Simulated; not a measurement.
# What PBE and CCSD(T) cost for CH6B2O

CH6B2O has 10 atoms, and is taken here as neutral and with spin multiplicity 1. A run at the CCSD(T)/def2-TZVPP level (208 basis functions) finished in 80 s, on 2 threads of an Arm Neoverse V1.

Neighbour distances include: C–O 1.24 Å, B–O 1.47 Å, B–B 1.61 Å, C–H 1.09 Å. Single points, computed with an electronic-structure code. Settings: def2-TZVPP (208 functions). Hardware for each run: 2 threads of an Arm Neoverse V1.
- PBE-D4: 2.2 s; energy −166.40803 hartree
- r²SCAN-D4: 4.5 s; energy −166.52694 hartree
- B3LYP-D4: 2.7 s; energy −166.64983 hartree
- PBE0-D4: 2.7 s; energy −166.41907 hartree, HOMO–LUMO gap 3.58 eV
- ωB97M-V: 9.0 s; energy −166.53515 hartree
- CCSD(T) (4 frozen orbitals): 80 s; energy −166.25866 hartree, correlation energy −0.70328 hartree

At the same numerical settings on the same kind of machine, r²SCAN-D4 took about 2.0 times as long as PBE-D4, ωB97M-V about 4.1 times and CCSD(T) about 36 times.

The CCSD(T) run was launched with `dft run in.yaml --threads 2 --pin off --events-out ev --progress --plain --max-ram 4352MiB`.

Times are wall-clock times, each measured once on a host shared with other jobs, which makes it rough. The times of the program are those of a development build of December 2026. Unless noted, its times include a search for a lower state from other starts. The results hold for the settings shown, and need not be converged.
